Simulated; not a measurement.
CsI at 5 levels of theory: results, times and hardware

The system is a crystal of composition CsI. A run at the G₀W₀@PBE level (4 atoms, 6×6×2 k mesh) finished in 10 min, on 2 threads of an Arm Neoverse V1.

Cell: 4 atoms, space group P6_3/mmc, edges of 5.364, 5.364 and 9.455 Å, angles of 90°, 90° and 120°, 58.89 Å³ per atom. Single points, computed with an electronic-structure code. Settings: a 6×6×2 k mesh; no spin polarisation.

Method    Basis        Gap (eV)  Pressure (GPa)  Wall time  Hardware                                                 Notes
PBE       PAW, 420 eV  3.88      0.2             11 s       4 threads, Intel Xeon at 2.5 GHz (Skylake/Cascade Lake)  also forces, stress and fields on a grid
r²SCAN    PAW, 500 eV  4.44      0.0             13 s       2 threads, Arm Neoverse N1                               also forces and stress
HSE06     PAW, 420 eV  4.84      0.1             2.4 min    4 threads, Arm Neoverse V1                               also forces, stress and bands on a path
G₀W₀@PBE  PAW, 420 eV  5.83      –               10 min     2 threads, Arm Neoverse V1                               382 empty bands; screening to 80 eV; contour deformation

No ratio to PBE is drawn for r²SCAN, HSE06 or G₀W₀@PBE, since the runs differ in hardware and settings. The gap is 0.96 eV wider with HSE06 than with PBE. The 5.83 eV of G₀W₀@PBE is a quasiparticle gap; its starting point has 3.88 eV.

Starting cell: 4 atoms, space group P6_3/mmc, edges of 6.639, 6.639 and 7.823 Å, angles of 90°, 90° and 120°, 74.65 Å³ per atom. Relaxations of cell and atoms, computed with an electronic-structure code. Settings: a 6×6×4 k mesh; no spin polarisation. Each one ran with 2 threads of an Arm Neoverse V1.

Method  Basis        Relaxed volume (Å³/atom)  Gap (eV)  Wall time
PBEsol  PAW, 420 eV  69.42                     3.83      32 s
r²SCAN  PAW, 500 eV  73.63                     4.31      80 s

No cost ratio is given, since the runs differ in settings.

The G₀W₀@PBE run was launched with:
    dft run input.yaml --threads 2 --pin off --max-ram 3686MiB --backend cpu --events-out ev --progress --plain --runs-dir out

Each time is the wall time of a single run on a host shared with other jobs, which makes it rough. The program was a development build of December 2026, and later builds may differ in speed. Gaps are read on the k mesh, which can miss the band edges. Results belong to these settings; their convergence is not shown here.
